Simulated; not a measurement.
# CH4ClSi at 6 levels of theory: results, times and hardware

CH4ClSi has 7 atoms, and is taken here with a charge of +1 and with spin multiplicity 1. A run at the CCSD(T)/def2-TZVPP level (171 basis functions) needed 26 s, on 2 threads of an Arm Neoverse V1. Every run below took under a minute.

Neighbour distances: C–Cl 1.60 Å, Si–C 1.71 Å, Cl–H 1.34 to 1.43 Å, Si–H 1.47 to 1.48 Å. Single points, run with an electronic-structure code. Settings: def2-TZVPP (171 functions). Each run used 2 threads of an Arm Neoverse V1.
- PBE-D4: 1.9 s; energy −789.28895 hartree
- r²SCAN-D4: 3.9 s; energy −789.58569 hartree
- B3LYP-D4: 2.5 s; energy −789.70890 hartree
- PBE0-D4: 2.4 s; energy −789.34174 hartree, HOMO–LUMO gap 4.93 eV
- ωB97M-V: 8.5 s; energy −789.58140 hartree
- CCSD(T) (11 frozen orbitals): 26 s; energy −788.63018 hartree, correlation energy −0.56547 hartree

With matching settings and hardware, r²SCAN-D4 took about 2.1 times as long as PBE-D4, ωB97M-V about 4.6 times and CCSD(T) about 14 times.

The CCSD(T) run was launched with `dft run in.yaml --threads 2 --pin off --events-out ev --progress --plain --max-ram 4352MiB`.

Each time is the wall time of a single run on a host shared with other jobs, which makes it rough. The program was a development build of December 2026, and later builds may differ in speed. Unless noted, its times include a search for a lower state from other starts. The results hold for the settings shown, and need not be converged.
